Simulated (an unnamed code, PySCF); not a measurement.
# C7H7Cl: results and run times by method

C7H7Cl (SMILES ClC1CC12C=CC=C2) has 15 atoms, and is taken here as neutral and with spin multiplicity 1. A run at the CCSD(T)/def2-SVP level (151 basis functions) took 37 s in the unnamed code, on 4 threads of an Arm Neoverse V1.

Neighbour distances: C–Cl 1.75 Å, C–C 1.35 to 1.53 Å, C–H 1.09 Å. Single points, computed with the unnamed code. Hardware for each run: 4 threads of an Arm Neoverse V1.
- MP2 (def2-TZVPP, 357 functions; 12 frozen orbitals): 12 s; energy −729.99660 hartree, correlation energy −1.31283 hartree
- CCSD(T) (def2-SVP, 151 functions; 12 frozen orbitals): 37 s; energy −729.40128 hartree, correlation energy −1.16737 hartree

No ratio is drawn from the two times, since the runs differ in settings.

Another geometry was used too. Neighbour distances: C–Cl 1.75 Å, C–C 1.34 to 1.52 Å, C–H 1.07 to 1.08 Å. NMR calculation, run with PySCF 2.14.0 (with in-house routines). Settings: pcSseg-1 (178 functions); density fitting; HSE06. Result: mean C shielding 87.4 ppm, mean H shielding 26.87 ppm, HOMO–LUMO gap 4.70 eV.

Neighbour distances: C–Cl 1.75 Å, C–C 1.34 to 1.52 Å, C–H 1.07 to 1.08 Å. Single point, computed with the unnamed code. Settings: def2-SVP (151 functions); no search from other starts. r²SCAN-D4 took 2.4 s on 4 threads of an Arm Neoverse V1. Result: energy −730.55826 hartree.

The CCSD(T)/def2-SVP run was launched with `dft run input.yaml --threads 4 --pin off --max-ram 7830MiB --events-out events.jsonl --progress --plain --runs-dir runs`.

Each time is the wall time of a single run on a shared host, where other jobs can slow it. The unnamed code was a development build of December 2026, and later builds may differ in speed. Unless noted, its times include a search for a lower state from other starts. Results belong to these settings; their convergence is not shown here.
